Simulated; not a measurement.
# How long does CCSD(T) take for CH7NOSn?

CH7NOSn (SMILES C[NH][SnH2][OH]) has 11 atoms, and is taken here as neutral and with spin multiplicity 1. A run at the CCSD(T)/def2-TZVPP level (241 basis functions) needed 3.0 min, on 4 threads of an Arm Neoverse V1. Every run below took under five minutes.

Neighbour distances include: Sn–O 1.98 Å, Sn–N 2.01 Å, C–N 1.45 Å, Sn–H 1.70 to 1.71 Å. Single points, computed with an electronic-structure code. Settings: core potential. Each one ran with 4 threads of an Arm Neoverse V1.

| Method | Basis | Energy (hartree) | Correlation energy (hartree) | HOMO–LUMO gap (eV) | Dipole (D) | Wall time | Notes |
| --- | --- | --- | --- | --- | --- | --- | --- |
| PBE-D4 | def2-TZVPP (241 functions) | −386.45873 | – | 4.29 | 1.76 | 2.3 s | also forces |
| r²SCAN-D4 | def2-TZVPP (241 functions) | −386.65177 | – | 4.93 | 1.78 | 4.4 s | also forces |
| PBE0-D4 | def2-TZVPP (241 functions) | −386.47836 | – | 6.51 | – | 2.6 s |  |
| ωB97M-V | def2-TZVPP (241 functions) | −386.53884 | – | 10.33 | 1.79 | 11 s | also forces |
| ωB97X-V | def2-TZVPP (241 functions) | −386.59304 | – | 10.78 | – | 7.5 s |  |
| B2PLYP | def2-TZVPP (241 functions) | −386.32236 | – | – | – | 5.0 s | 7 frozen orbitals |
| MP2 | def2-QZVPP (463 functions) | −385.91677 | −1.23098 | – | – | 19 s | 7 frozen orbitals |
| CCSD(T) | def2-TZVPP (241 functions) | −385.70290 | −1.02835 | – | – | 3.0 min | 7 frozen orbitals |

At the same numerical settings on the same kind of machine, r²SCAN-D4/def2-TZVPP took about 1.9 times as long as PBE-D4/def2-TZVPP, and ωB97M-V/def2-TZVPP about 4.5 times. No ratio to PBE-D4/def2-TZVPP is drawn for the other higher levels, since the runs differ in settings.

The CCSD(T)/def2-TZVPP run was launched with `dft run in.yaml --threads 4 --pin off --events-out ev --progress --plain --max-ram 10444MiB`.

Times are wall-clock times, each measured once on a shared host, where other jobs can slow it. The program was a development build of December 2026, and later builds may differ in speed. Unless noted, its times include a search for a lower state from other starts. Results belong to these settings; their convergence is not shown here.
